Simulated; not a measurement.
# Sr2ScTaO6 at 2 levels of theory: results, times and hardware

The system is a crystal of composition Sr2ScTaO6. A run at the r²SCAN level (20 atoms, 5×4×3 k mesh) needed 2.1 min, on 1 thread of an Arm Neoverse V2. Every run below took under five minutes.

Cell: 20 atoms, space group P2_1/c, edges of 5.735, 5.762 and 9.945 Å, angles of 90°, 125.2° and 90°, 13.43 Å³ per atom. Single points with forces, stress, populations and field gradients, computed with an electronic-structure code. Settings: a 5×4×3 k mesh; no spin polarisation. Each one ran with 1 thread of an Arm Neoverse V2.

| Method | Basis | Gap (eV) | Pressure (GPa) | Largest force (eV/Å) | Wall time | Notes |
| --- | --- | --- | --- | --- | --- | --- |
| PBE | PAW, 550 eV | 3.50 | −0.6 | 0.048 | 82 s |  |
| r²SCAN | PAW, 500 eV | 3.95 | −4.4 | 0.222 | 2.1 min | also fields on a grid |

No cost ratio is given, since the runs differ in settings.

The r²SCAN run was launched with `dft run input.yaml --threads 1 --pin off --max-ram 2560MiB --backend cpu --events-out ev --progress --plain --runs-dir out`.

Times are wall-clock times, each measured once on a host shared with other jobs, which makes it rough. The program was a development build of December 2026, and later builds may differ in speed. Gaps are read on the k mesh, which can miss the band edges. The results hold for the settings shown, and need not be converged.
